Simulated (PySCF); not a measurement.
# C11H14ClNO: results and run times by method

C11H14ClNO (SMILES CC1(C)CCc2ccc(Cl)nc2C1O) has 28 atoms, and is taken here as neutral and with spin multiplicity 1. An NMR calculation at the B3LYP/pcSseg-1 level (315 basis functions) finished in 3.8 min in PySCF, on 1 thread of an Intel Xeon Platinum 8259CL (Cascade Lake). Every run below took under ten minutes.

Neighbour distances include: C–Cl 1.72 Å, C–O 1.40 Å, C–N 1.31 to 1.33 Å, C–C 1.38 to 1.54 Å. NMR calculations, computed with PySCF 2.14.0 (with in-house routines). Settings: pcSseg-1 (315 functions); density fitting. Each run used 1 thread of an Intel Xeon Platinum 8259CL (Cascade Lake).

| Method | Mean C shielding (ppm) | Mean H shielding (ppm) | HOMO–LUMO gap (eV) | Wall time |
| --- | --- | --- | --- | --- |
| PBE | 94.8 | 28.86 | 3.75 | 6.9 min |
| B3LYP | 93.0 | 29.06 | 5.56 | 3.8 min |
| PBE0 | 99.3 | 28.94 | 5.95 | 2.6 min |

No ratio to PBE is drawn for B3LYP or PBE0, because of possibly different loads on the hosts. A busy host probably lengthened the runs of PBE and B3LYP.

Each time is the wall time of a single run on a host shared with other jobs, which makes it rough. The results hold for the settings shown, and need not be converged.
